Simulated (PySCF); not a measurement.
# The cost of calculations on C4H9

C4H9 (SMILES C[CH-]CC) has 13 atoms, and is taken here with a charge of −1 and with spin multiplicity 1. A run at the PBE0-D3(BJ)/ma-def2-TZVP level (194 basis functions) needed 6.1 s in PySCF, on 1 thread of an AMD EPYC 7B13 (Zen 3). Every run below took under a minute.

Neighbour distances: C–C 1.50 to 1.53 Å, C–H 1.10 to 1.14 Å. Single points, run with PySCF 2.14.0 (with in-house routines). Settings: ma-def2-TZVP (194 functions); density fitting. Each one ran with 1 thread of an AMD EPYC 7B13 (Zen 3).
- BP86-D3(BJ): 16 s; energy −157.85013 hartree, HOMO–LUMO gap 1.12 eV
- OPBE: 17 s; energy −157.76794 hartree, HOMO–LUMO gap 0.72 eV
- B97-2: 6.4 s; energy −157.77511 hartree, HOMO–LUMO gap 1.86 eV
- PBE0-D3(BJ): 6.1 s; energy −157.63753 hartree, HOMO–LUMO gap 2.03 eV

With matching settings and hardware, PBE0-D3(BJ) took about 0.38 times as long as BP86-D3(BJ). A ratio under one can come from fewer iterations or a quieter host. The highest filled level lies above zero in at least one run, where the extra charge is then held only by the finite basis.

Times are wall-clock times, each measured once on a host shared with other jobs, which makes it rough. Results belong to these settings; their convergence is not shown here.
